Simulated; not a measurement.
# How long does PBE0 take for Al4Sb4?

Al4Sb4 has 8 atoms, and is taken here with a charge of −1 and with spin multiplicity 2. A run at the PBE0-D4/def2-SVP level (176 basis functions) needed 25 s, on 4 threads of an Arm Neoverse V1.

Neighbour distances: Sb–Sb 2.93 to 2.96 Å, Al–Sb 2.57 to 2.94 Å, Al–Al 2.59 to 2.97 Å. Single points, run with an electronic-structure code. Settings: def2-SVP (176 functions); unrestricted; no search from other starts; core potential. Each run used 4 threads of an Arm Neoverse V1.
- PBE-D4 (started from an earlier run): 11 s; energy −1930.18596 hartree
- PBE0-D4: 25 s; energy −1930.30474 hartree
- r²SCANh-D4 (started from an earlier run): 43 s; energy −1930.92181 hartree

No ratio to PBE-D4 is drawn for PBE0-D4 or r²SCANh-D4, because of different settings or a start from an earlier run.

The PBE0-D4 run was launched with `dft run in.yaml --threads 4 --pin off --events-out ev --progress --plain --max-ram 4787MiB`.

Times are wall-clock times, each measured once on a shared host, where other jobs can slow it. The times of the program are those of a development build of December 2026. The results hold for the settings shown, and need not be converged.
